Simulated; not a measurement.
# The cost of calculations on MgCd16Si15P32

The system is a supercell of composition MgCd16Si15P32 with a charge of −1 per cell. A run at the HSE06 level (64 atoms, 1×1×1 shifted k mesh) finished in 41 s, on one NVIDIA GB200 GPU and 8 threads of an Arm Neoverse V2. Every run below took under a minute.

Cell: 64 atoms, edges of 11.289, 11.289 and 10.501 Å, angles of 90°, 20.91 Å³ per atom. Single point with forces, populations and analysis of states, run with an electronic-structure code. Settings: plane waves to 420 eV with PAW; a 1×1×1 shifted k mesh; spin-polarised; symmetry off. HSE06 took 41 s on one NVIDIA GB200 GPU and 8 threads of an Arm Neoverse V2. Result: largest force 0.291 eV/Å.

At one k point in this cell, the results of HSE06 may be off.

Starting cell: 64 atoms, edges of 11.289, 11.289 and 10.501 Å, angles of 90°, 20.91 Å³ per atom. Its atoms' positions may differ from those above. Relaxation of the atoms, run with an electronic-structure code. Further output: populations. Settings: plane waves to 420 eV with PAW; a 1×1×1 shifted k mesh; spin-polarised; symmetry off. PBEsol took 5.6 s on one NVIDIA GB200 GPU and 8 threads of an Arm Neoverse V2. Result: gap 0.13 eV, net moment 1.00 μB.

The HSE06 run was launched with `dft run in.yaml --threads 8 --pin off --max-ram 118750MiB --runs-dir r --events-out ev --progress --plain --backend cuda --devices 0, --max-vram 170GiB`.

Each time is the wall time of a single run on a host shared with other jobs, which makes it rough. Other jobs may have used the GPU too. The program was a development build of December 2026, and later builds may differ in speed. With spin, its times can include a search for a lower state. Gaps lie between the cell's highest filled and lowest empty level on the k mesh. The results hold for the settings shown, and need not be converged.
